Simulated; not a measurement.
# What PBE and CCSD(T) cost for LiAl2

LiAl2 has 3 atoms, and is taken here with a charge of +1 and with spin multiplicity 1. A run at the CCSD(T)/def2-TZVPP level (103 basis functions) took 0.90 s, on 4 threads of an Arm Neoverse V2, building on an earlier run. Every run below took under ten seconds.

Neighbour distances: Al–Al 2.47 Å, Li–Al 2.78 Å. Single points, run with an electronic-structure code. Each one ran with 4 threads of an Arm Neoverse V2.
- PBE-D4 (def2-TZVP, 88 functions; no search from other starts; started from an earlier run): 0.40 s; energy −491.81584 hartree, HOMO–LUMO gap 0.39 eV
- r²SCAN-D4 (def2-TZVP, 88 functions; no search from other starts; started from an earlier run): 0.95 s; energy −492.03234 hartree, HOMO–LUMO gap 0.57 eV
- PBE0-D4 (def2-TZVP, 88 functions): 0.45 s; energy −491.85621 hartree, HOMO–LUMO gap 1.88 eV
- B2GP-PLYP (6-31G, 35 functions; 10 frozen orbitals; density fitting): 0.35 s; energy −491.69434 hartree
- CCSD(T) (def2-TZVPP, 103 functions; 10 frozen orbitals; no search from other starts; started from an earlier run): 0.90 s; energy −491.21189 hartree, correlation energy −0.18783 hartree

No ratio to PBE-D4/def2-TZVP is drawn for the higher levels, because of different settings or a start from an earlier run.

The CCSD(T)/def2-TZVPP run was launched with `dft run in.yaml --threads 4 --pin off --events-out ev --progress --plain --max-ram 3916MiB`.

Each time is the wall time of a single run on a shared host, where other jobs can slow it. The times of the program are those of a development build of December 2026. Unless noted, its times include a search for a lower state from other starts. The results hold for the settings shown, and need not be converged.
